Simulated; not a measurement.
BGeHCl at 12 levels of theory: results, times and hardware

BGeHCl has 4 atoms, and is taken here as neutral and with spin multiplicity 4, which need not be its ground state. A run at the CCSDT(Q)/cc-pVDZ level (64 basis functions) finished in 55 s, on 1 thread of an Intel Xeon Platinum 8488C (Sapphire Rapids). Every run below took under a minute.

Neighbour distances: B–Ge 2.01 Å, B–Cl 1.72 Å, Ge–H 1.55 Å. The geometry need not be a minimum. Single points, computed with an electronic-structure code. Settings: cc-pVDZ (64 functions).

Method         Energy (hartree)  Correlation energy (hartree)  Wall time  Hardware                                               Notes
PBE            −2561.96330       –                             1.7 s      1 thread, Intel Xeon Platinum 8488C (Sapphire Rapids)  unrestricted
r²SCAN         −2562.45635       –                             3.4 s      1 thread, Intel Xeon Platinum 8488C (Sapphire Rapids)  unrestricted
HF             −2560.02662       –                             1.1 s      1 thread, Intel Xeon Platinum 8488C (Sapphire Rapids)  unrestricted
HSE06          −2562.05394       –                             2.5 s      1 thread, Intel Xeon Platinum 8488C (Sapphire Rapids)  unrestricted
PBE0           −2562.06243       –                             2.3 s      1 thread, Intel Xeon Platinum 8488C (Sapphire Rapids)  unrestricted
ωB97M-V        −2562.35248       –                             9.0 s      1 thread, Intel Xeon Platinum 8488C (Sapphire Rapids)  unrestricted
B2PLYP         −2561.90980       –                             2.9 s      1 thread, Intel Xeon Platinum 8488C (Sapphire Rapids)  20 frozen orbitals; unrestricted
MP2            −2560.29692       −0.27030                      3.2 s      1 thread, Arm Neoverse V1                              15 frozen orbitals; unrestricted; also forces
RPA@PBE        −2560.45124       −0.46224                      2.3 s      1 thread, Intel Xeon Platinum 8488C (Sapphire Rapids)  20 frozen orbitals; unrestricted
MRCISD+Q(5,5)  −2560.31758       –                             5.0 s      1 thread, Arm Neoverse V1                              frozen core; restricted open-shell
CCSD(T)        −2560.32213       −0.29550                      4.6 s      1 thread, Intel Xeon Platinum 8488C (Sapphire Rapids)  20 frozen orbitals; unrestricted
CCSDT(Q)       −2560.32409       −0.29746                      55 s       1 thread, Intel Xeon Platinum 8488C (Sapphire Rapids)  20 frozen orbitals; unrestricted

No ratio to PBE is drawn for the higher levels, because of different hardware or settings or searches for a lower state. CCSDT(Q) lies 1.96 millihartree below CCSD(T).

The CCSDT(Q) run was launched with:
    dft run in.yaml --threads 1 --pin off --events-out ev --progress --plain --max-ram 2393MiB

Each time is the wall time of a single run on a host shared with other jobs, which makes it rough. The times of the program are those of a development build of December 2026. Unless noted, its times include a search for a lower state from other starts. The results hold for the settings shown, and need not be converged.
